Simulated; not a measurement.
# How long does r²SCAN take for CH4AlBNa?

CH4AlBNa has 8 atoms, and is taken here as neutral and with spin multiplicity 2. A run at the r²SCAN-D4/def2-SVP level (81 basis functions) finished in 6.0 s, on 1 thread of an Arm Neoverse V1. Every run below took under ten seconds.

Neighbour distances include: Na–Al 3.14 Å, Al–B 2.00 Å, Na–B 2.52 Å, B–C 1.41 Å. Single points, run with an electronic-structure code. Settings: unrestricted. Each run used 1 thread of an Arm Neoverse V1.

| Method | Basis | Energy (hartree) | Wall time | Notes |
| --- | --- | --- | --- | --- |
| r²SCAN-D4 | def2-SVP (81 functions) | −469.70706 | 6.0 s | no search from other starts |
| HF | STO-3G (32 functions) | −462.80896 | 0.36 s |  |

No ratio is drawn from the two times, since the runs differ in settings. ⟨S²⟩ of the unrestricted determinant reaches 1.12, against 0.75 for a pure spin state.

The r²SCAN-D4/def2-SVP run was launched with `dft run input.yaml --threads 1 --pin off --max-ram 2610MiB --events-out events.jsonl --progress --plain --runs-dir runs`.

Each time is the wall time of a single run on a host shared with other jobs, which makes it rough. The program was a development build of December 2026, and later builds may differ in speed. Unless noted, its times include a search for a lower state from other starts. Results belong to these settings; their convergence is not shown here.
